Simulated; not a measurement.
# How long does CCSD(T) take for PdS2?

PdS2 has 3 atoms, and is taken here as neutral and with spin multiplicity 1. A run at the CCSD(T)/def2-TZVPD level (132 basis functions) took 15 s, on 2 threads of an Arm Neoverse V2, building on an earlier run. Every run below took under a minute.

Neighbour distances: Pd–S 2.31 Å, S–S 2.02 Å. Single points, computed with an electronic-structure code. Each run used 2 threads of an Arm Neoverse V2.

| Method | Basis | Energy (hartree) | Correlation energy (hartree) | HOMO–LUMO gap (eV) | Dipole (D) | Wall time | Notes |
| --- | --- | --- | --- | --- | --- | --- | --- |
| PBE-D4 | def2-TZVPD (132 functions) | −924.02672 | – | – | – | 1.7 s | no search from other starts; core potential; started from an earlier run |
| r²SCAN-D4 | def2-TZVPD (132 functions) | −924.32259 | – | 0.14 | – | 4.5 s | no search from other starts; core potential; started from an earlier run |
| HF | STO-3G (45 functions) | −5675.58092 | – | 6.49 | – | 0.40 s | no search from other starts |
| B3LYP-D4 | def2-TZVP (114 functions) | −924.41081 | – | 1.51 | – | 1.9 s | no search from other starts; core potential; started from an earlier run |
| HSE06-D3(BJ) | def2-TZVP (114 functions) | −924.02970 | – | – | 3.72 | 7.5 s | core potential; also forces |
| PBE0-D4 | def2-TZVPD (132 functions) | −924.04595 | – | 1.92 | – | 2.5 s | no search from other starts; core potential; started from an earlier run |
| MP2 | def2-TZVP (114 functions) | −922.97026 | −0.85816 | – | – | 1.8 s | 10 frozen orbitals; no search from other starts; core potential; started from an earlier run |
| CCSD(T) | def2-TZVPD (132 functions) | −922.98846 | −0.87535 | – | – | 15 s | 10 frozen orbitals; no search from other starts; core potential; started from an earlier run |

No ratio to PBE-D4/def2-TZVPD is drawn for the higher levels, because of different settings or a start from an earlier run.

The CCSD(T)/def2-TZVPD run was launched with `dft run in.yaml --threads 2 --pin off --events-out ev --progress --plain --max-ram 4352MiB`.

Times are wall-clock times, each measured once on a shared host, where other jobs can slow it. The program was a development build of December 2026, and later builds may differ in speed. Unless noted, its times include a search for a lower state from other starts. The results hold for the settings shown, and need not be converged.
